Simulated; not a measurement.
# CH2CuIMg: results and run times by method

CH2CuIMg has 6 atoms, and is taken here as neutral and with spin multiplicity 1. A run at the r²SCAN-D4/def2-SVP level (99 basis functions) needed 9.3 s, on 1 thread of an Intel Xeon at 2.5 GHz (Skylake/Cascade Lake). Every run below took under a minute.

Neighbour distances include: Cu–I 2.53 Å, Mg–I 3.20 Å, C–I 2.23 Å, Mg–Cu 2.69 Å. Single points, computed with an electronic-structure code. Each one ran with 1 thread of an Intel Xeon at 2.5 GHz (Skylake/Cascade Lake).

| Method | Basis | Energy (hartree) | Wall time | Notes |
| --- | --- | --- | --- | --- |
| r²SCAN-D4 | def2-SVP (99 functions) | −2177.22181 | 9.3 s | no search from other starts; core potential |
| HF | STO-3G (61 functions) | −8706.47685 | 27 s |  |

No cost ratio is given, since the runs differ in settings.

The r²SCAN-D4/def2-SVP run was launched with `dft run input.yaml --threads 1 --pin off --max-ram 2610MiB --events-out events.jsonl --progress --plain --runs-dir runs`.

Times are wall-clock times, each measured once on a host shared with other jobs, which makes it rough. The times of the program are those of a development build of December 2026. Unless noted, its times include a search for a lower state from other starts. The results hold for the settings shown, and need not be converged.
